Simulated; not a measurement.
# What HF and r²SCAN cost for GeNH3S

GeNH3S (SMILES S[NH][GeH]) has 6 atoms, and is taken here as neutral and with spin multiplicity 1. A run at the r²SCAN-D4/def2-SVP level (79 basis functions) needed 0.64 s, on 2 threads of an Intel Xeon Gold 6455B (Sapphire Rapids). Every run below took under ten seconds.

Neighbour distances include: Ge–N 1.81 Å, N–S 1.73 Å, Ge–H 1.64 Å, S–H 1.33 Å. Single points, computed with an electronic-structure code. Each run used 2 threads of an Intel Xeon Gold 6455B (Sapphire Rapids).
- r²SCAN-D4 (def2-SVP, 79 functions; no search from other starts): 0.64 s; energy −2531.22124 hartree, HOMO–LUMO gap 2.97 eV
- HF (STO-3G, 35 functions): 0.12 s; energy −2500.35800 hartree

No ratio is drawn from the two times, since the runs differ in settings.

The r²SCAN-D4/def2-SVP run was launched with `dft run input.yaml --threads 2 --pin off --max-ram 5220MiB --events-out events.jsonl --progress --plain --runs-dir runs`.

Each time is the wall time of a single run on a host shared with other jobs, which makes it rough. The times of the program are those of a development build of December 2026. Unless noted, its times include a search for a lower state from other starts. Results belong to these settings; their convergence is not shown here.
